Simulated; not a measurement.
# C3H7PSi: results and run times by method

C3H7PSi (SMILES CC1=C([SiH3])P1) has 12 atoms, and is taken here as neutral and with spin multiplicity 1. A run at the r²SCAN-D4/def2-SVP level (113 basis functions) took 1.8 s, on 2 threads of an Intel Xeon Platinum 8488C (Sapphire Rapids). Every run below took under ten seconds.

Neighbour distances include: C–P 1.84 to 1.87 Å, Si–C 1.86 Å, C–C 1.31 to 1.47 Å, P–H 1.42 Å. Single points, computed with an electronic-structure code. Each one ran with 2 threads of an Intel Xeon Platinum 8488C (Sapphire Rapids).

| Method | Basis | Energy (hartree) | Wall time | Notes |
| --- | --- | --- | --- | --- |
| r²SCAN-D4 | def2-SVP (113 functions) | −748.89667 | 1.8 s | no search from other starts |
| HF | STO-3G (40 functions) | −738.72517 | 0.22 s |  |

No ratio is drawn from the two times, since the runs differ in settings.

The r²SCAN-D4/def2-SVP run was launched with `dft run input.yaml --threads 2 --pin off --max-ram 4350MiB --events-out events.jsonl --progress --plain --runs-dir runs`.

Each time is the wall time of a single run on a host shared with other jobs, which makes it rough. The program was a development build of December 2026, and later builds may differ in speed. Unless noted, its times include a search for a lower state from other starts. Results belong to these settings; their convergence is not shown here.
